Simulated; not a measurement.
# CH4F3HfN at 2 levels of theory: results, times and hardware

CH4F3HfN has 10 atoms, and is taken here as neutral and with spin multiplicity 3, which need not be its ground state. A run at the CCSD(T)/def2-SVP level (122 basis functions) took 3.5 min, on 2 threads of an Arm Neoverse V2.

Neighbour distances include: Hf–F 1.92 Å, Hf–C 2.56 Å, C–N 1.35 Å, Hf–H 1.87 Å. Single points, computed with an electronic-structure code. Settings: unrestricted; core potential. Hardware for each run: 2 threads of an Arm Neoverse V2.
- MP2 (def2-TZVPP, 267 functions; 5 frozen orbitals): 16 s; energy −442.19628 hartree, correlation energy −1.41899 hartree
- CCSD(T) (def2-SVP, 122 functions; 5 frozen orbitals): 3.5 min; energy −441.38534 hartree, correlation energy −1.11789 hartree

No cost ratio is given, since the runs differ in settings.

The CCSD(T)/def2-SVP run was launched with `dft run input.yaml --threads 2 --pin off --max-ram 5220MiB --events-out events.jsonl --progress --plain --runs-dir runs`.

Times are wall-clock times, each measured once on a shared host, where other jobs can slow it. The times of the program are those of a development build of December 2026. Unless noted, its times include a search for a lower state from other starts. The results hold for the settings shown, and need not be converged.
